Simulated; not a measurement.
The cost of calculations on Ta2Sn

The system is a crystal of composition Ta2Sn. A relaxation of cell and atoms at the r²SCAN level (6 atoms, 8×8×8 k mesh) finished in 7.0 min, on 1 thread of an Intel Xeon at 2.5 GHz (Skylake/Cascade Lake).

Starting cell: 6 atoms, space group I4/mcm, edges of 5.355 Å, angles of 106.2°, 106.2° and 116.2°, 19.50 Å³ per atom. Relaxation of cell and atoms, computed with an electronic-structure code. Settings: plane waves to 500 eV with PAW; an 8×8×8 k mesh; no spin polarisation. r²SCAN took 7.0 min on 1 thread of an Intel Xeon at 2.5 GHz (Skylake/Cascade Lake). Result: relaxed volume 19.54 Å³/atom, no gap.

Starting cell: 6 atoms, space group I4/mcm, edges of 5.323 Å, angles of 106.3°, 106.3° and 116.1°, 19.15 Å³ per atom. Relaxation of cell and atoms, run with an electronic-structure code. Settings: plane waves to 420 eV with PAW; an 8×8×8 k mesh; no spin polarisation. PBEsol took 48 s on 1 thread of an Intel Xeon Platinum 8488C (Sapphire Rapids). Result: relaxed volume 19.16 Å³/atom, no gap.

The r²SCAN run was launched with:
    dft run input.yaml --threads 1 --pin off --max-ram 2560MiB --backend cpu --events-out ev --progress --plain --runs-dir out

Each time is the wall time of a single run on a shared host, where other jobs can slow it. The times of the program are those of a development build of December 2026. The results hold for the settings shown, and need not be converged.
